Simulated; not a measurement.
# What PBE and r²SCAN cost for Sc2RuIr

The system is a crystal of composition Sc2RuIr. A relaxation of cell and atoms at the r²SCAN level (4 atoms, 12×12×12 k mesh) needed 89 s, on 1 thread of an Arm Neoverse V1.

Starting cell: 4 atoms, space group Fm-3m, edges of 4.534 Å, angles of 60°, 16.48 Å³ per atom. Relaxations of cell and atoms, computed with an electronic-structure code. Settings: a 12×12×12 k mesh; no spin polarisation. Each run used 1 thread of an Arm Neoverse V1.

| Method | Basis | Relaxed volume (Å³/atom) | Gap (eV) | Wall time |
| --- | --- | --- | --- | --- |
| PBE | PAW, 420 eV | 16.63 | none | 36 s |
| r²SCAN | PAW, 500 eV | 16.38 | none | 89 s |

No ratio is drawn from the two times, since the runs differ in settings.

The r²SCAN run was launched with `dft run input.yaml --threads 1 --pin off --max-ram 2560MiB --backend cpu --events-out ev --progress --plain --runs-dir out`.

Each time is the wall time of a single run on a host shared with other jobs, which makes it rough. The program was a development build of December 2026, and later builds may differ in speed. Results belong to these settings; their convergence is not shown here.
